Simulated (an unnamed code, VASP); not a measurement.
# KAcS2 at 3 levels of theory: results, times and hardware

The system is a crystal of composition KAcS2. A run at the HSE06 level (4 atoms, 4×4×4 k mesh) finished in 2.2 h in VASP, with 1 MPI rank on an Intel Xeon.

Cell: 4 atoms, space group R-3m, edges of 7.847 Å, angles of 32.8°, 31.58 Å³ per atom. Single points with forces and stress, run with VASP 6.6.1. Settings: no spin polarisation.

| Method | Basis | k mesh | Gap (eV) | Pressure (GPa) | Largest force (eV/Å) | Wall time | Hardware | Notes |
| --- | --- | --- | --- | --- | --- | --- | --- | --- |
| PBE | PAW (Ac, K_sv, S), 500 eV | 6×6×6 | 2.89 | 0.0 | 0.006 | 4.9 min | 1 MPI rank, AMD EPYC (Zen 5) | also fields on a grid |
| r²SCAN | PAW (Ac, K_sv, S), 800 eV | 6×6×6 | 3.29 | −0.2 | 0.053 | 39 min | 1 MPI rank, AMD EPYC (Zen 5) |  |
| HSE06 | PAW (Ac, K_sv, S), 400 eV | 4×4×4 | 3.82 | −0.5 | 0.048 | 2.2 h | 1 MPI rank, Intel Xeon |  |

No ratio to PBE is drawn for r²SCAN or HSE06, since the runs differ in hardware or settings. The times of r²SCAN and HSE06 include a first step with PBE, which took 7.9 min and 73 s.

The starting cell is the same as above. Relaxation at fixed volume, run with the unnamed code. Settings: plane waves to 600 eV with PAW; a 6×6×6 k mesh; no spin polarisation. r²SCAN result: gap 3.28 eV.

Each step of the HSE06 run was launched with `mpirun -np 1 vasp_std > vasp.out`.

Each time is the wall time of a single run on a host shared with other jobs, which makes it rough. The unnamed code was a development build of December 2026. Gaps are read on the k mesh, which can miss the band edges. Results belong to these settings; their convergence is not shown here.
